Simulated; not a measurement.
# How long does r²SCAN take for Ba4TeS3?

The system is a crystal of composition Ba4TeS3. A run at the r²SCAN level (8 atoms, 6×4×4 k mesh) took 59 s, on 1 thread of an Intel Xeon Platinum 8375C (Ice Lake). Every run below took under five minutes.

Cell: 8 atoms, space group Pmmm, edges of 4.636, 6.638 and 9.347 Å, angles of 90°, 35.96 Å³ per atom. Single points with forces and stress, computed with an electronic-structure code. Settings: no spin polarisation. Hardware for each run: 1 thread of an Intel Xeon Platinum 8375C (Ice Lake).

| Method | Basis | k mesh | Gap (eV) | Pressure (GPa) | Largest force (eV/Å) | Wall time |
| --- | --- | --- | --- | --- | --- | --- |
| PBE | PAW, 420 eV | 4×2×2 | 1.81 | 0.2 | 0.022 | 10 s |
| r²SCAN | PAW, 500 eV | 6×4×4 | 2.16 | 0.0 | 0.008 | 59 s |

No cost ratio is given, since the runs differ in settings.

The r²SCAN run was launched with `dft run input.yaml --threads 1 --pin off --max-ram 2560MiB --backend cpu --events-out ev --progress --plain --runs-dir out`.

Times are wall-clock times, each measured once on a shared host, where other jobs can slow it. The times of the program are those of a development build of December 2026. Gaps are read on the k mesh, which can miss the band edges. Results belong to these settings; their convergence is not shown here.
